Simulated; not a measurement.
# What PBE and r²SCAN cost for La2Fe2Si2C

The system is a crystal of composition La2Fe2Si2C. A relaxation of cell and atoms at the r²SCAN level (7 atoms, 8×8×6 k mesh) took 52 s, on 8 threads of an Intel Xeon 6975P-C (Granite Rapids).

Starting cell: 7 atoms, space group C2/m, edges of 5.837, 5.837 and 7.131 Å, angles of 124.4°, 124.4° and 40.2°, 17.89 Å³ per atom. Relaxations of cell and atoms, run with an electronic-structure code. Further output: fields on a grid. Settings: an 8×8×6 k mesh; no spin polarisation.

| Method | Basis | Relaxed volume (Å³/atom) | Gap (eV) | Wall time | Hardware |
| --- | --- | --- | --- | --- | --- |
| PBE | PAW, 420 eV | 17.77 | none | 52 s | 8 threads, Arm Neoverse V1 |
| PBEsol | PAW, 420 eV | 17.08 | none | 53 s | 8 threads, Arm Neoverse V1 |
| r²SCAN | PAW, 500 eV | 17.76 | none | 52 s | 8 threads, Intel Xeon 6975P-C (Granite Rapids) |

No ratio to PBE is drawn for r²SCAN, since the runs differ in hardware and settings.

The r²SCAN run was launched with `dft run input.yaml --threads 8 --pin off --max-ram 14336MiB --backend cpu --events-out ev --progress --plain --runs-dir out`.

Times are wall-clock times, each measured once on a host shared with other jobs, which makes it rough. The times of the program are those of a development build of December 2026. Results belong to these settings; their convergence is not shown here.
